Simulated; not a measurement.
# Y3InO6 at 2 levels of theory: results, times and hardware

The system is a periodic cell of composition Y3InO6. A run at the HSE06 level (80 atoms, 1×1×1 shifted k mesh) took 25 s, on one NVIDIA GB200 GPU and 8 threads of an Arm Neoverse V2. Every run below took under a minute.

Cell: 80 atoms, space group P1, edges of 10.456 Å, angles of 90°, 14.29 Å³ per atom. Single point with forces, populations and analysis of states, computed with an electronic-structure code. Settings: plane waves to 420 eV with PAW; a 1×1×1 shifted k mesh; no spin polarisation; symmetry off. HSE06 took 25 s on one NVIDIA GB200 GPU and 8 threads of an Arm Neoverse V2. Result: gap 5.09 eV, largest force 0.188 eV/Å.

Starting cell: 80 atoms, space group P1, edges of 10.448 Å, angles of 90°, 14.26 Å³ per atom. Relaxation of the atoms and part of the cell, computed with an electronic-structure code. Further output: populations. Settings: plane waves to 420 eV with PAW; a 1×1×1 shifted k mesh; no spin polarisation; symmetry off. PBEsol took 5.2 s on one NVIDIA GB200 GPU and 8 threads of an Arm Neoverse V2. Result: relaxed volume 14.29 Å³/atom, gap 3.49 eV.

The HSE06 run was launched with `dft run in.yaml --threads 8 --pin off --max-ram 118750MiB --runs-dir r --events-out ev --progress --plain --backend cuda --devices 0, --max-vram 170GiB`.

Times are wall-clock times, each measured once on a host shared with other jobs, which makes it rough. Other jobs may have used the GPU too. The times of the program are those of a development build of December 2026. Gaps are read on the k mesh, which can miss the band edges. The results hold for the settings shown, and need not be converged.
